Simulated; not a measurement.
# Timings for C3H4BFN2: r²SCAN, CCSD(T) and more

C3H4BFN2 (SMILES Bc1nc(F)c[nH]1) has 11 atoms, and is taken here as neutral and with spin multiplicity 1. A run at the CCSD(T)/def2-SVP level (118 basis functions) needed 9.3 s, on 2 threads of an Intel Xeon 6975P-C (Granite Rapids). Every run below took under ten seconds.

Neighbour distances include: C–F 1.32 Å, C–N 1.32 to 1.38 Å, C–C 1.39 Å, B–C 1.52 Å. Single points, run with an electronic-structure code. Hardware for each run: 2 threads of an Intel Xeon 6975P-C (Granite Rapids).

| Method | Basis | Energy (hartree) | Correlation energy (hartree) | Wall time | Notes |
| --- | --- | --- | --- | --- | --- |
| MP2 | def2-TZVPP (273 functions) | −350.27790 | −1.21499 | 6.3 s | 7 frozen orbitals |
| CCSD(T) | def2-SVP (118 functions) | −349.70148 | −1.04411 | 9.3 s | 7 frozen orbitals |

No ratio is drawn from the two times, since the runs differ in settings.

Another geometry was used too. Neighbour distances include: C–F 1.33 Å, C–N 1.33 to 1.38 Å, C–C 1.38 Å, B–C 1.52 Å. Single point, computed with an electronic-structure code. Settings: def2-SVP (118 functions); no search from other starts. r²SCAN-D4 took 1.2 s on 2 threads of an Intel Xeon 6975P-C (Granite Rapids). Result: energy −350.45209 hartree, HOMO–LUMO gap 3.61 eV.

The CCSD(T)/def2-SVP run was launched with `dft run input.yaml --threads 2 --pin off --max-ram 5220MiB --events-out events.jsonl --progress --plain --runs-dir runs`.

Each time is the wall time of a single run on a host shared with other jobs, which makes it rough. The program was a development build of December 2026, and later builds may differ in speed. Unless noted, its times include a search for a lower state from other starts. The results hold for the settings shown, and need not be converged.
